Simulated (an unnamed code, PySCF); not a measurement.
# C4H7F2N at 4 levels of theory: results, times and hardware

C4H7F2N (SMILES FC(F)C1CCN1) has 14 atoms, and is taken here as neutral and with spin multiplicity 1. A run at the CCSD(T)/def2-SVP level (133 basis functions) finished in 22 s in the unnamed code, on 4 threads of an Arm Neoverse V2.

Neighbour distances include: C–F 1.37 Å, C–N 1.47 to 1.48 Å, C–C 1.52 to 1.55 Å, N–H 1.03 Å. Single points, computed with the unnamed code. Each run used 4 threads of an Arm Neoverse V2.

| Method | Basis | Energy (hartree) | Correlation energy (hartree) | Wall time | Notes |
| --- | --- | --- | --- | --- | --- |
| MP2 | def2-TZVPP (315 functions) | −410.37450 | −1.37194 | 7.2 s | 7 frozen orbitals |
| CCSD(T) | def2-SVP (133 functions) | −409.68514 | −1.16605 | 22 s | 7 frozen orbitals |

No ratio is drawn from the two times, since the runs differ in settings.

Another geometry was used too. Neighbour distances include: C–F 1.39 Å, C–N 1.54 to 1.55 Å, C–C 1.50 to 1.56 Å, N–H 1.01 Å. The geometry need not be a minimum. NMR calculation, run with PySCF 2.14.0 (with in-house routines). Settings: pcSseg-1 (154 functions); density fitting; PBE0. Result: mean C shielding 116.6 ppm, mean H shielding 27.61 ppm, HOMO–LUMO gap 7.78 eV.

Another geometry was used too. Neighbour distances include: C–F 1.36 Å, C–N 1.46 to 1.47 Å, C–C 1.53 to 1.54 Å, N–H 1.01 Å. Single point, computed with the unnamed code. Settings: def2-SVP (133 functions); no search from other starts. r²SCAN-D4 took 1.5 s on 4 threads of an Arm Neoverse V2. Result: energy −410.51648 hartree.

The CCSD(T)/def2-SVP run was launched with `dft run input.yaml --threads 4 --pin off --max-ram 7830MiB --events-out events.jsonl --progress --plain --runs-dir runs`.

Each time is the wall time of a single run on a shared host, where other jobs can slow it. The times of the unnamed code are those of a development build of December 2026. Unless noted, its times include a search for a lower state from other starts. The results hold for the settings shown, and need not be converged.
